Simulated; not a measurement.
# How long does HSE06 take for B23HO36?

The system is a supercell of composition B23HO36 with a charge of −1 per cell. A run at the HSE06 level (60 atoms, 1×1×1 shifted k mesh) needed 2.5 min, on 8 threads of an Intel Xeon Platinum 8488C (Sapphire Rapids), building on an earlier run. Every run below took under five minutes.

Cell: 60 atoms, edges of 11.257, 11.257 and 9.429 Å, angles of 131.3°, 131.3° and 84°, 9.13 Å³ per atom. Single points with forces, computed with an electronic-structure code. Settings: spin-polarised; total moment held. Each run used 8 threads of an Intel Xeon Platinum 8488C (Sapphire Rapids).

| Method | Basis | k mesh | Gap (eV) | Largest force (eV/Å) | Net moment (μB) | Wall time | Notes |
| --- | --- | --- | --- | --- | --- | --- | --- |
| PBEsol | PAW (an earlier set), 420 eV | 2×2×2 shifted | 0.92 | 0.056 | 1.00 | 37 s | started from an earlier run; also populations, field gradients and analysis of states |
| r²SCAN | PAW (an earlier set), 500 eV | 1×1×1 shifted | 1.80 | 0.754 | 1.00 | 23 s |  |
| HSE06 | PAW (an earlier set), 420 eV | 1×1×1 shifted | 3.21 | 0.998 | 1.00 | 2.5 min | started from an earlier run; also populations, field gradients and analysis of states |

No ratio to PBEsol is drawn for r²SCAN or HSE06, since the runs differ in settings.

The HSE06 run was launched with `dft run input.yaml --threads 8 --pin off --max-ram 18841MiB --backend cpu --events-out ev --progress --plain --runs-dir out`.

Each time is the wall time of a single run on a host shared with other jobs, which makes it rough. The program was a development build of December 2026, and later builds may differ in speed. With spin, its times can include a search for a lower state. Gaps lie between the cell's highest filled and lowest empty level on the k mesh. The 1×1×1 and 2×2×2 meshes are coarse, and a denser one would cost more. The results hold for the settings shown, and need not be converged.
